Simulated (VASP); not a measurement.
# FeSi23 at 2 levels of theory: results, times and hardware

The system is a supercell of composition FeSi23. A run at the HSE06 level (24 atoms, 2×2×2 k mesh) finished in 8.1 min in VASP, with 4 MPI ranks on an Intel Xeon 6975P-C (Granite Rapids). Every run below took under ten minutes.

Cell: 24 atoms, edges of 11.534, 7.689 and 7.689 Å, angles of 60°, 20.09 Å³ per atom. Single points with forces, stress and populations, run with VASP 6.6.1. Settings: plane waves to 350 eV with PAW (Fe, Si); spin-polarised; symmetry off; total moment held. Each one ran with 4 MPI ranks on an Intel Xeon 6975P-C (Granite Rapids).

| Method | k mesh | Pressure (GPa) | Largest force (eV/Å) | Net moment (μB) | Wall time | Notes |
| --- | --- | --- | --- | --- | --- | --- |
| PBEsol | 2×3×3 | −0.2 | 0.357 | 4.00 | 4.9 min |  |
| HSE06 | 2×2×2 | −0.1 | 0.340 | 4.00 | 8.1 min | PRECFOCK = Fast; NKRED = 2 |

No cost ratio is given, since the runs differ in settings. The time of HSE06 includes a first step with PBE, which took 2.1 min.

Each step of the HSE06 run was launched with `mpirun -np 4 vasp_std > vasp.out`.

Each time is the wall time of a single run on a host shared with other jobs, which makes it rough. Results belong to these settings; their convergence is not shown here.
